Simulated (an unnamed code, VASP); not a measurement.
# What r²SCAN cost for Nb2GeSb4

The system is a crystal of composition Nb2GeSb4. A relaxation of cell and atoms at the r²SCAN+rVV10 level (7 atoms, 4×4×8 k mesh) needed 94 s in the unnamed code, on 4 threads of an Arm Neoverse V1.

Starting cell: 7 atoms, space group P4/mmm, edges of 7.332, 7.332 and 2.984 Å, angles of 90°, 22.92 Å³ per atom. Relaxation of cell and atoms, computed with the unnamed code. Further output: fields on a grid. Settings: plane waves to 500 eV with PAW; a 4×4×8 k mesh; no spin polarisation. r²SCAN+rVV10 took 94 s on 4 threads of an Arm Neoverse V1. Result: relaxed volume 23.78 Å³/atom, no gap.

The cell is the same as at the start above. Single point with forces and stress, computed with VASP 6.6.1. Settings: plane waves to 500 eV with PAW (Ge_d, Nb_sv, Sb); a 4×4×6 k mesh; no spin polarisation; PBEsol. Result: no gap, pressure 0.1 GPa.

The r²SCAN+rVV10 run was launched with `dft run input.yaml --threads 4 --pin off --max-ram 4608MiB --backend cpu --events-out ev --progress --plain --runs-dir out`.

Times are wall-clock times, each measured once on a host shared with other jobs, which makes it rough. The times of the unnamed code are those of a development build of December 2026. The results hold for the settings shown, and need not be converged.
